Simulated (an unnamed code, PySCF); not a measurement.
# How long does CCSD(T) take for C3H11B2NSi?

C3H11B2NSi (SMILES BN1B[SiH2]CCC1) has 18 atoms, and is taken here as neutral and with spin multiplicity 1. A run at the CCSD(T)/def2-SVP level (157 basis functions) needed 36 s in the unnamed code, on 4 threads of an Arm Neoverse V2.

Neighbour distances include: Si–C 1.91 Å, B–Si 2.02 Å, C–N 1.49 Å, C–C 1.53 to 1.54 Å. Single points, computed with the unnamed code. Hardware for each run: 4 threads of an Arm Neoverse V2.
- MP2 (def2-TZVPP, 382 functions; 11 frozen orbitals): 11 s; energy −513.93448 hartree, correlation energy −1.04321 hartree
- CCSD(T) (def2-SVP, 157 functions; 11 frozen orbitals): 36 s; energy −513.51928 hartree, correlation energy −0.96976 hartree

No cost ratio is given, since the runs differ in settings.

Another geometry was used too. Neighbour distances include: Si–C 1.92 Å, B–Si 1.96 Å, C–N 1.47 Å, B–N 1.41 to 1.42 Å. NMR calculation with field gradients, run with PySCF 2.14.0 (with in-house routines). Settings: pcSseg-1 (181 functions); density fitting; PBE0. Result: mean C shielding 153.1 ppm, mean H shielding 28.19 ppm, HOMO–LUMO gap 5.97 eV.

Another geometry was used too. Neighbour distances include: Si–C 1.92 Å, B–Si 1.96 Å, C–N 1.47 Å, C–C 1.53 Å. Single point, run with the unnamed code. Settings: def2-SVP (157 functions); no search from other starts. r²SCAN-D4 took 2.6 s on 4 threads of an Arm Neoverse V2. Result: energy −514.49115 hartree.

The CCSD(T)/def2-SVP run was launched with `dft run input.yaml --threads 4 --pin off --max-ram 7830MiB --events-out events.jsonl --progress --plain --runs-dir runs`.

Each time is the wall time of a single run on a shared host, where other jobs can slow it. The unnamed code was a development build of December 2026, and later builds may differ in speed. Unless noted, its times include a search for a lower state from other starts. The results hold for the settings shown, and need not be converged.
